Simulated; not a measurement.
# The cost of calculations on C2H8As2

C2H8As2 (SMILES C[AsH][AsH]C) has 12 atoms, and is taken here as neutral and with spin multiplicity 1. A run at the CCSD(T)/def2-SVP level (132 basis functions) finished in 87 s, on 2 threads of an AMD EPYC (Zen 3).

Neighbour distances: As–As 2.45 Å, C–As 1.98 Å, As–H 1.53 Å, C–H 1.10 Å. Single points, computed with an electronic-structure code. Each run used 2 threads of an AMD EPYC (Zen 3).
- PBE0 (def2-TZVPD, 254 functions; also forces): 36 s; energy −4552.17131 hartree, HOMO–LUMO gap 5.85 eV, dipole 0.01 D
- MP2 (def2-TZVPP, 270 functions; 20 frozen orbitals): 24 s; energy −4549.73664 hartree, correlation energy −0.90854 hartree
- CCSD(T) (def2-SVP, 132 functions; 20 frozen orbitals): 87 s; energy −4549.01761 hartree, correlation energy −0.83812 hartree

No ratio to PBE0/def2-TZVPD is drawn for MP2/def2-TZVPP or CCSD(T)/def2-SVP, since the runs differ in settings.

Another geometry was used too. Neighbour distances: As–As 2.43 Å, C–As 1.99 Å, As–H 1.52 Å, C–H 1.09 Å. Single point, run with an electronic-structure code. Settings: def2-SVP (132 functions); no search from other starts. r²SCAN-D4 took 9.3 s on 2 threads of an AMD EPYC (Zen 3). Result: energy −4552.11316 hartree.

The CCSD(T)/def2-SVP run was launched with `dft run input.yaml --threads 2 --pin off --max-ram 4350MiB --events-out events.jsonl --progress --plain --runs-dir runs`.

Each time is the wall time of a single run on a shared host, where other jobs can slow it. The program was a development build of December 2026, and later builds may differ in speed. Unless noted, its times include a search for a lower state from other starts. Results belong to these settings; their convergence is not shown here.
